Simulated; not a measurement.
# WH3SO3F: results and run times by method

WH3SO3F has 9 atoms, and is taken here with a charge of −1 and with spin multiplicity 2. A run at the PBE0/def2-SVPD level (178 basis functions) finished in 9.6 s, on 2 threads of an Arm Neoverse V1. Every run below took under a minute.

Neighbour distances: W–S 2.12 Å, W–F 1.91 Å, W–O 1.86 to 1.90 Å, O–H 0.96 to 0.97 Å. Single point, computed with an electronic-structure code. Settings: def2-SVPD (178 functions); unrestricted; no search from other starts; core potential. PBE0 took 9.6 s on 2 threads of an Arm Neoverse V1. Result: energy −792.03278 hartree.

Another geometry was used too. Neighbour distances: W–S 2.12 Å, W–F 1.91 Å, W–O 1.86 to 1.89 Å, O–H 0.96 Å. Single point, run with an electronic-structure code. Settings: def2-mTZVPP (174 functions); unrestricted; density fitting; core potential. wPBEh took 11 s on 4 threads of an Intel Xeon Platinum 8259CL (Cascade Lake). Result: energy −792.54881 hartree.

The PBE0/def2-SVPD run was launched with `dft run input.yaml --threads 2 --pin off --max-ram 5220MiB --events-out events.jsonl --progress --plain --runs-dir runs`.

Times are wall-clock times, each measured once on a shared host, where other jobs can slow it. The program was a development build of December 2026, and later builds may differ in speed. Unless noted, its times include a search for a lower state from other starts. The results hold for the settings shown, and need not be converged.
